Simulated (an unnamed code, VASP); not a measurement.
# What r²SCAN cost for LuAlP2

The system is a crystal of composition LuAlP2. A relaxation of cell and atoms at the r²SCAN+rVV10 level (8 atoms, 6×6×6 k mesh) needed 1.8 min in the unnamed code, on 4 threads of an Arm Neoverse V1.

Starting cell: 8 atoms, space group I-42d, edges of 6.014 Å, angles of 114.2°, 114.2° and 100.3°, 20.54 Å³ per atom. Relaxation of cell and atoms, computed with the unnamed code. Further output: fields on a grid. Settings: plane waves to 500 eV with PAW; a 6×6×6 k mesh; no spin polarisation. r²SCAN+rVV10 took 1.8 min on 4 threads of an Arm Neoverse V1. Result: relaxed volume 21.37 Å³/atom, gap 1.15 eV.

The cell is the same as at the start above. Single point with forces and stress, computed with VASP 6.6.1. Settings: plane waves to 600 eV with PAW (Al, Lu, P); a 6×6×6 k mesh; no spin polarisation; PBEsol. Result: gap 0.41 eV, pressure 0.2 GPa, largest force 0.020 eV/Å.

The r²SCAN+rVV10 run was launched with `dft run input.yaml --threads 4 --pin off --max-ram 4608MiB --backend cpu --events-out ev --progress --plain --runs-dir out`.

Times are wall-clock times, each measured once on a shared host, where other jobs can slow it. The times of the unnamed code are those of a development build of December 2026. Gaps are read on the k mesh, which can miss the band edges. Results belong to these settings; their convergence is not shown here.
